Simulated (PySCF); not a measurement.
# The cost of calculations on C3H10BFNS

C3H10BFNS (SMILES CN(C)[BH2-]SCF) has 17 atoms, and is taken here with a charge of −1 and with spin multiplicity 1. An NMR calculation at the PBE0/pcSseg-1 level (176 basis functions) needed 24 s in PySCF, on 1 thread of an Arm Neoverse V1. Every run below took under a minute.

Neighbour distances include: C–S 1.80 Å, B–S 2.07 Å, C–F 1.38 Å, C–N 1.44 Å. NMR calculations with field gradients, run with PySCF 2.14.0 (with in-house routines). Settings: density fitting. Each run used 1 thread of an Arm Neoverse V1.

| Method | Basis | Mean C shielding (ppm) | Mean H shielding (ppm) | HOMO–LUMO gap (eV) | Wall time | Notes |
| --- | --- | --- | --- | --- | --- | --- |
| BHandHLYP | STO-3G (49 functions) | 188.7 | 32.36 | 12.92 | 7.2 s | continuum solvent, methanol |
| PBE0 | pcSseg-1 (176 functions) | 120.3 | 28.58 | 6.30 | 24 s |  |

No cost ratio is given, since the runs differ in settings.

Each time is the wall time of a single run on a shared host, where other jobs can slow it. Results belong to these settings; their convergence is not shown here.
